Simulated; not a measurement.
# What PBE and CCSD(T) cost for Sr3Te2

Sr3Te2 has 5 atoms, and is taken here with a charge of +1 and with spin multiplicity 2. A run at the CCSD(T)/def2-SVP level (121 basis functions) took 2.6 min, on 4 threads of an Arm Neoverse V2, building on an earlier run. Every run below took under five minutes.

Neighbour distances: Sr–Te 3.15 Å, Sr–Sr 3.91 to 3.92 Å. Single points, computed with an electronic-structure code. Settings: unrestricted; no search from other starts; core potential. Each run used 4 threads of an Arm Neoverse V2.

| Method | Basis | Energy (hartree) | Correlation energy (hartree) | Wall time | Notes |
| --- | --- | --- | --- | --- | --- |
| PBE-D4 | def2-TZVP (199 functions) | −628.25204 | – | 6.5 s | started from an earlier run |
| r²SCAN-D4 | def2-TZVP (199 functions) | −628.51579 | – | 16 s | started from an earlier run |
| PBE0-D4 | def2-TZVP (199 functions) | −628.27235 | – | 12 s |  |
| CCSD(T) | def2-SVP (121 functions) | −625.65086 | −0.51589 | 2.6 min | 8 frozen orbitals; started from an earlier run |

No ratio to PBE-D4/def2-TZVP is drawn for r²SCAN-D4/def2-TZVP, PBE0-D4/def2-TZVP or CCSD(T)/def2-SVP, because of different settings or a start from an earlier run.

The CCSD(T)/def2-SVP run was launched with `dft run in.yaml --threads 4 --pin off --events-out ev --progress --plain --max-ram 4787MiB`.

Times are wall-clock times, each measured once on a host shared with other jobs, which makes it rough. The times of the program are those of a development build of December 2026. The results hold for the settings shown, and need not be converged.
